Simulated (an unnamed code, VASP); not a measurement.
How long does r²SCAN take for ScV3?

The system is a crystal of composition ScV3. A relaxation of cell and atoms at the r²SCAN level (4 atoms, 4×4×4 k mesh) finished in 1.9 min in the unnamed code, on 1 thread of an Intel Xeon Platinum 8259CL (Cascade Lake).

Starting cell: 4 atoms, space group Pm-3m, edges of 4.662 Å, angles of 90°, 25.33 Å³ per atom. Relaxation of cell and atoms, run with the unnamed code. Further output: populations. Settings: plane waves to 500 eV with PAW; a 4×4×4 k mesh; spin-polarised. r²SCAN took 1.9 min on 1 thread of an Intel Xeon Platinum 8259CL (Cascade Lake). Result: relaxed volume 15.77 Å³/atom, no gap, net moment 1.09 μB.

Another cell: 4 atoms, space group Pm-3m, edges of 4.716 Å, angles of 90°, 26.23 Å³ per atom. Single point with populations, computed with VASP 6.6.1. Settings: plane waves to 500 eV with PAW (Sc_sv, V_sv); a 10×10×10 k mesh; spin-polarised; PBE. Result: no gap, pressure 0.2 GPa, net moment 6.07 μB.

The r²SCAN run was launched with:
    dft run input.yaml --threads 1 --pin off --max-ram 2560MiB --backend cpu --events-out ev --progress --plain --runs-dir out

Times are wall-clock times, each measured once on a host shared with other jobs, which makes it rough. The unnamed code was a development build of December 2026, and later builds may differ in speed. With spin, its times can include a search for a lower state. Some runs may not have reached the lowest state. The results hold for the settings shown, and need not be converged.
